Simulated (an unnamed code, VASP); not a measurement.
Mn2Ga2S5: results and run times by method

The system is a crystal of composition Mn2Ga2S5. A run at the r²SCAN level (9 atoms, 8×8×2 k mesh) finished in 24 min in VASP, with 1 MPI rank on an Intel Xeon (Emerald Rapids).

Cell: 9 atoms, space group P-3m1, edges of 3.728, 3.728 and 15.333 Å, angles of 90°, 90° and 120°, 20.51 Å³ per atom. Single points with forces, stress and populations, computed with VASP 6.6.1. Settings: spin-polarised.

Method         Basis                         k mesh  Gap (eV)  Pressure (GPa)  Largest force (eV/Å)  Net moment (μB)  Wall time  Hardware                                 Notes
PBE-D3(BJ)+U   PAW (Ga_d, Mn_pv, S), 500 eV  6×6×2   0.10      −0.9            0.578                 10.00            4.1 min    1 MPI rank, AMD EPYC 7R13 (Zen 3)        U = 3.9 eV on Mn; also fields on a grid
PBEsol-D3(BJ)  PAW (Ga_d, Mn_pv, S), 500 eV  8×8×2   0.01      −6.1            0.219                 0.00             7.4 min    1 MPI rank, Intel Xeon
r²SCAN         PAW (Ga_d, Mn_pv, S), 550 eV  8×8×2   0.06      −1.2            0.588                 9.99             24 min     1 MPI rank, Intel Xeon (Emerald Rapids)

No ratio to PBE-D3(BJ)+U is drawn for r²SCAN, since the runs differ in hardware and settings. The time of r²SCAN includes a first step with PBE, which took 7.3 min.

Starting cell: 9 atoms, space group P-3m1, edges of 3.677, 3.677 and 15.226 Å, angles of 90°, 90° and 120°, 19.81 Å³ per atom. Relaxation of cell and atoms, computed with the unnamed code. Further output: populations. Settings: plane waves to 500 eV with PAW; a 6×6×2 k mesh; spin-polarised; started from an earlier run; r²SCAN-D3(BJ). Result: relaxed volume 19.67 Å³/atom, gap 0.87 eV.

Each step of the r²SCAN run was launched with:
    mpirun -np 1 vasp_std > vasp.out

Times are wall-clock times, each measured once on a shared host, where other jobs can slow it. The unnamed code was a development build of December 2026. Gaps are read on the k mesh, which can miss the band edges. Results belong to these settings; their convergence is not shown here.
